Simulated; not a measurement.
# How long does CCSD(T) take for Tl2F?

Tl2F has 3 atoms, and is taken here with a charge of +1 and with spin multiplicity 1. A run at the CCSD(T)/def2-TZVPP level (131 basis functions) took 3.2 s, on 4 threads of an Arm Neoverse V2, building on an earlier run.

Neighbour distances: Tl–Tl 3.36 Å, Tl–F 2.32 Å. Single points, computed with an electronic-structure code. Settings: no search from other starts; core potential; started from an earlier run. Each run used 4 threads of an Arm Neoverse V2.

| Method | Basis | Energy (hartree) | Correlation energy (hartree) | HOMO–LUMO gap (eV) | Wall time | Notes |
| --- | --- | --- | --- | --- | --- | --- |
| PBE-D4 | def2-TZVP (131 functions) | −444.78490 | – | 4.24 | 0.80 s |  |
| r²SCAN-D4 | def2-TZVP (131 functions) | −444.91739 | – | 4.77 | 1.7 s |  |
| PBE0-D4 | def2-TZVP (131 functions) | −444.70057 | – | 6.17 | 1.0 s |  |
| CCSD(T) | def2-TZVPP (131 functions) | −443.34035 | −0.93772 | – | 3.2 s | 9 frozen orbitals |

No ratio to PBE-D4/def2-TZVP is drawn for r²SCAN-D4/def2-TZVP, PBE0-D4/def2-TZVP or CCSD(T)/def2-TZVPP, because of different settings or a start from an earlier run.

The CCSD(T)/def2-TZVPP run was launched with `dft run in.yaml --threads 4 --pin off --events-out ev --progress --plain --max-ram 3916MiB`.

Times are wall-clock times, each measured once on a host shared with other jobs, which makes it rough. The program was a development build of December 2026, and later builds may differ in speed. The results hold for the settings shown, and need not be converged.
